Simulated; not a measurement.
# Timings for ZrSi2H6O5: PBE, CCSD(T) and more

ZrSi2H6O5 has 14 atoms, and is taken here as neutral and with spin multiplicity 1. A run at the CCSD(T)/def2-SVP level (167 basis functions) took 1.7 min, on 4 threads of an Arm Neoverse V1, building on an earlier run.

Neighbour distances include: Zr–Si 3.36 Å, Zr–O 1.93 to 1.97 Å, Si–O 1.66 to 1.67 Å, Si–H 1.49 Å. Single points, computed with an electronic-structure code. Settings: no search from other starts; core potential; started from an earlier run. Hardware for each run: 4 threads of an Arm Neoverse V1.

| Method | Basis | Energy (hartree) | Correlation energy (hartree) | HOMO–LUMO gap (eV) | Wall time | Notes |
| --- | --- | --- | --- | --- | --- | --- |
| PBE-D4 | def2-TZVP (305 functions) | −1005.75250 | – | 5.47 | 5.5 s |  |
| r²SCAN-D4 | def2-TZVP (305 functions) | −1006.22949 | – | 6.07 | 10 s |  |
| PBE0-D4 | def2-TZVP (305 functions) | −1005.77512 | – | 7.72 | 9.5 s |  |
| ωB97M-V | def2-TZVP (305 functions) | −1006.20337 | – | 11.11 | 26 s |  |
| B2PLYP | def2-TZVP (305 functions) | −1005.86088 | – | – | 16 s | 15 frozen orbitals |
| MP2 | def2-TZVP (305 functions) | −1004.60051 | −1.71339 | – | 9.5 s | 15 frozen orbitals |
| RPA@PBE | def2-TZVP (305 functions) | −1005.38241 | −2.62944 | – | 17 s | 15 frozen orbitals |
| CCSD(T) | def2-SVP (167 functions) | −1003.61851 | −1.42890 | – | 1.7 min | 15 frozen orbitals |

No ratio to PBE-D4/def2-TZVP is drawn for the higher levels, because of different settings or a start from an earlier run.

The CCSD(T)/def2-SVP run was launched with `dft run in.yaml --threads 4 --pin off --events-out ev --progress --plain --max-ram 4787MiB`.

Times are wall-clock times, each measured once on a host shared with other jobs, which makes it rough. The program was a development build of December 2026, and later builds may differ in speed. Results belong to these settings; their convergence is not shown here.
